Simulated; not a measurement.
# Timings for C2H8AgP: PBE, CCSD(T) and more

C2H8AgP has 12 atoms, and is taken here as neutral and with spin multiplicity 1. A run at the CCSD(T)/def2-TZVP level (187 basis functions) needed 2.2 min, on 4 threads of an Intel Xeon at 2.5 GHz, building on an earlier run. Every run below took under five minutes.

Neighbour distances include: Ag–P 2.42 Å, C–P 1.83 Å, Ag–H 1.65 Å, P–H 1.42 Å. Single points, run with an electronic-structure code. Settings: def2-TZVP (187 functions); no search from other starts; core potential; started from an earlier run. Each one ran with 4 threads of an Intel Xeon at 2.5 GHz.

| Method | Energy (hartree) | Correlation energy (hartree) | HOMO–LUMO gap (eV) | Dipole (D) | Wall time | Notes |
| --- | --- | --- | --- | --- | --- | --- |
| BLYP-D4 | −569.34939 | – | 3.78 | – | 4.8 s |  |
| PBE-D4 | −569.16432 | – | 3.77 | – | 6.0 s |  |
| B97M-V | −569.32508 | – | 3.91 | – | 16 s |  |
| r²SCAN-D4 | −569.39588 | – | 4.22 | 6.89 | 9.5 s | also forces |
| BHLYP-D4 | −569.26883 | – | 7.02 | – | 8.5 s |  |
| PBE0-D4 | −569.18897 | – | 5.44 | – | 6.0 s |  |
| r²SCANh-D4 | −569.37367 | – | 4.84 | – | 10 s |  |
| B2PLYP | −569.05585 | – | – | – | 15 s | 7 frozen orbitals |
| RPA@PBE | −568.76569 | −1.55138 | – | – | 12 s | 7 frozen orbitals |
| CCSD(T) | −568.34259 | −1.06872 | – | – | 2.2 min | 7 frozen orbitals |

No ratio to PBE-D4 is drawn for the higher levels, because of different settings or a start from an earlier run.

The CCSD(T) run was launched with `dft run in.yaml --threads 4 --pin off --events-out ev --progress --plain --max-ram 3916MiB`.

Each time is the wall time of a single run on a shared host, where other jobs can slow it. The program was a development build of December 2026, and later builds may differ in speed. Results belong to these settings; their convergence is not shown here.
